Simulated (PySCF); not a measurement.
# Timings for C15H12O4: PBE, B3LYP and more

C15H12O4 (SMILES O=C(C=Cc1ccco1)C=C(O)C=Cc1ccco1) has 31 atoms, and is taken here as neutral and with spin multiplicity 1. An NMR calculation at the B3LYP/pcSseg-1 level (383 basis functions) took 6.8 min in PySCF, on 1 thread of an AMD EPYC 9R14 (Zen 4). Every run below took under ten minutes.

Neighbour distances: C–O 1.25 to 1.36 Å, C–C 1.34 to 1.46 Å, O–H 1.00 Å, C–H 1.07 to 1.08 Å. NMR calculations, run with PySCF 2.14.0 (with in-house routines). Settings: pcSseg-1 (383 functions); density fitting. Each run used 1 thread of an AMD EPYC 9R14 (Zen 4).

| Method | Mean C shielding (ppm) | Mean H shielding (ppm) | HOMO–LUMO gap (eV) | Wall time |
| --- | --- | --- | --- | --- |
| PBE | 44.1 | 24.07 | 2.09 | 5.6 min |
| B3LYP | 40.2 | 24.25 | 3.25 | 6.8 min |
| PBE0 | 45.9 | 24.02 | 3.56 | 8.6 min |

No ratio to PBE is drawn for B3LYP or PBE0, because of possibly different loads on the hosts. A busy host probably lengthened the runs of PBE, B3LYP and PBE0.

Times are wall-clock times, each measured once on a host shared with other jobs, which makes it rough. Results belong to these settings; their convergence is not shown here.
